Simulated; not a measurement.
C9H24GaN: results and run times by method

C9H24GaN has 35 atoms, and is taken here as neutral and with spin multiplicity 3, which need not be its ground state. A run at the PBE0-D4/def2-SVP level (292 basis functions) needed 73 s, on 4 threads of an Arm Neoverse V2.

Neighbour distances include: Ga–N 2.24 Å, Ga–C 2.02 Å, C–N 1.47 Å, C–C 1.53 to 1.54 Å. Single points, computed with an electronic-structure code. Settings: def2-SVP (292 functions); unrestricted; no search from other starts. Hardware for each run: 4 threads of an Arm Neoverse V2.

Method     Energy (hartree)  Wall time  Notes
PBE-D4     −2335.40757       35 s       started from an earlier run
r²SCAN-D4  −2335.98389       74 s       started from an earlier run
PBE0-D4    −2335.51146       73 s

No ratio to PBE-D4 is drawn for r²SCAN-D4 or PBE0-D4, because of different settings or a start from an earlier run.

The PBE0-D4 run was launched with:
    dft run in.yaml --threads 4 --pin off --events-out ev --progress --plain --max-ram 6963MiB

Each time is the wall time of a single run on a host shared with other jobs, which makes it rough. The times of the program are those of a development build of December 2026. Results belong to these settings; their convergence is not shown here.
